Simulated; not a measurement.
# What HF and r²SCAN cost for C3H7NOSi

C3H7NOSi (SMILES N#CCCO[SiH3]) has 13 atoms, and is taken here as neutral and with spin multiplicity 1. A run at the r²SCAN-D4/def2-SVP level (123 basis functions) finished in 3.3 s, on 2 threads of an Intel Xeon at 2.7 GHz.

Neighbour distances include: Si–O 1.62 Å, C–O 1.39 Å, C–N 1.14 Å, C–C 1.44 to 1.54 Å. Single points, run with an electronic-structure code. Hardware for each run: 2 threads of an Intel Xeon at 2.7 GHz.

| Method | Basis | Energy (hartree) | Wall time | Notes |
| --- | --- | --- | --- | --- |
| r²SCAN-D4 | def2-SVP (123 functions) | −537.54527 | 3.3 s | no search from other starts |
| HF | STO-3G (41 functions) | −529.46782 | 0.39 s |  |

No cost ratio is given, since the runs differ in settings.

The r²SCAN-D4/def2-SVP run was launched with `dft run input.yaml --threads 2 --pin off --max-ram 4350MiB --events-out events.jsonl --progress --plain --runs-dir runs`.

Each time is the wall time of a single run on a shared host, where other jobs can slow it. The program was a development build of December 2026, and later builds may differ in speed. Unless noted, its times include a search for a lower state from other starts. Results belong to these settings; their convergence is not shown here.
